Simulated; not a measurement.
C5H3NO2 at 3 levels of theory: results, times and hardware

C5H3NO2 (SMILES N#Cc1occc1O) has 11 atoms, and is taken here as neutral and with spin multiplicity 1. A run at the CCSD(T)/def2-SVP level (127 basis functions) needed 46 s, on 2 threads of an Arm Neoverse V1. Every run below took under a minute.

Neighbour distances include: C–O 1.34 to 1.37 Å, C–N 1.17 Å, C–C 1.37 to 1.43 Å, O–H 0.97 Å. Single points, run with an electronic-structure code. Each one ran with 2 threads of an Arm Neoverse V1.

Method   Basis                       Energy (hartree)  Correlation energy (hartree)  Wall time  Notes
MP2      def2-TZVPP (290 functions)  −396.78346        −1.42395                      16 s       8 frozen orbitals
CCSD(T)  def2-SVP (127 functions)    −396.12738        −1.22820                      46 s       8 frozen orbitals

No ratio is drawn from the two times, since the runs differ in settings.

Another geometry was used too. Neighbour distances include: C–O 1.33 to 1.36 Å, C–N 1.15 Å, C–C 1.36 to 1.42 Å, O–H 0.96 Å. Single point, computed with an electronic-structure code. Settings: def2-SVP (127 functions); no search from other starts. r²SCAN-D4 took 3.3 s on 2 threads of an Arm Neoverse V1. Result: energy −396.97341 hartree, HOMO–LUMO gap 4.23 eV.

The CCSD(T)/def2-SVP run was launched with:
    dft run input.yaml --threads 2 --pin off --max-ram 5220MiB --events-out events.jsonl --progress --plain --runs-dir runs

Each time is the wall time of a single run on a host shared with other jobs, which makes it rough. The program was a development build of December 2026, and later builds may differ in speed. Unless noted, its times include a search for a lower state from other starts. Results belong to these settings; their convergence is not shown here.
